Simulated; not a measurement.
# How long does CCSD(T) take for Si2H3S?

Si2H3S has 6 atoms, and is taken here with a charge of +1 and with spin multiplicity 1. A run at the CCSD(T)/def2-TZVPP level (168 basis functions) took 14 s, on 2 threads of an Arm Neoverse V2. Every run below took under a minute.

Neighbour distances: Si–S 2.25 to 2.35 Å, Si–Si 2.36 Å, S–H 1.35 Å, Si–H 1.48 Å. Single points, computed with an electronic-structure code. Settings: def2-TZVPP (168 functions). Each run used 2 threads of an Arm Neoverse V2.

| Method | Energy (hartree) | Correlation energy (hartree) | HOMO–LUMO gap (eV) | Wall time | Notes |
| --- | --- | --- | --- | --- | --- |
| PBE-D4 | −978.24014 | – | – | 1.6 s |  |
| r²SCAN-D4 | −978.61612 | – | – | 3.7 s |  |
| B3LYP-D4 | −978.76781 | – | – | 2.4 s |  |
| PBE0-D4 | −978.32220 | – | 3.43 | 2.3 s |  |
| ωB97M-V | −978.63638 | – | – | 7.5 s |  |
| CCSD(T) | −977.32983 | −0.44616 | – | 14 s | 15 frozen orbitals |

At the same numerical settings on the same kind of machine, r²SCAN-D4 took about 2.4 times as long as PBE-D4, ωB97M-V about 4.8 times and CCSD(T) about 9.0 times.

The CCSD(T) run was launched with `dft run in.yaml --threads 2 --pin off --events-out ev --progress --plain --max-ram 4352MiB`.

Each time is the wall time of a single run on a host shared with other jobs, which makes it rough. The program was a development build of December 2026, and later builds may differ in speed. Unless noted, its times include a search for a lower state from other starts. The results hold for the settings shown, and need not be converged.
